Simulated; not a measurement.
# GaGeH3O2: results and run times by method

GaGeH3O2 (SMILES [OH][Ga]1[O][GeH2]1) has 7 atoms, and is taken here as neutral and with spin multiplicity 1. A geometry optimisation at the CAM-B3LYP-D4/def2-SVP level (107 basis functions) finished in 60 s, on 2 threads of an Intel Xeon 6975P-C (Granite Rapids). Every run below took under five minutes.

Neighbour distances at the start include: Ga–Ge 2.53 Å, Ge–O 1.86 Å, Ga–O 1.18 to 1.37 Å, Ge–H 1.53 to 1.59 Å. Geometry optimisations, run with an electronic-structure code. Settings: def2-SVP (107 functions). Each run used 2 threads of an Intel Xeon 6975P-C (Granite Rapids).
- PBE: 39 s; energy −4152.79731 hartree, dipole 1.17 D
- CAM-B3LYP-D4: 60 s; energy −4153.72307 hartree, dipole 2.02 D

No cost ratio is given, since the runs differ in settings.

The CAM-B3LYP-D4 run was launched with `dft run input.yaml --threads 2 --pin off --max-ram 3072MiB --backend cpu --events-out ev --progress --plain --runs-dir out`.

Each time is the wall time of a single run on a shared host, where other jobs can slow it. The times of the program are those of a development build of December 2026. Unless noted, its times include a search for a lower state from other starts. Results belong to these settings; their convergence is not shown here.
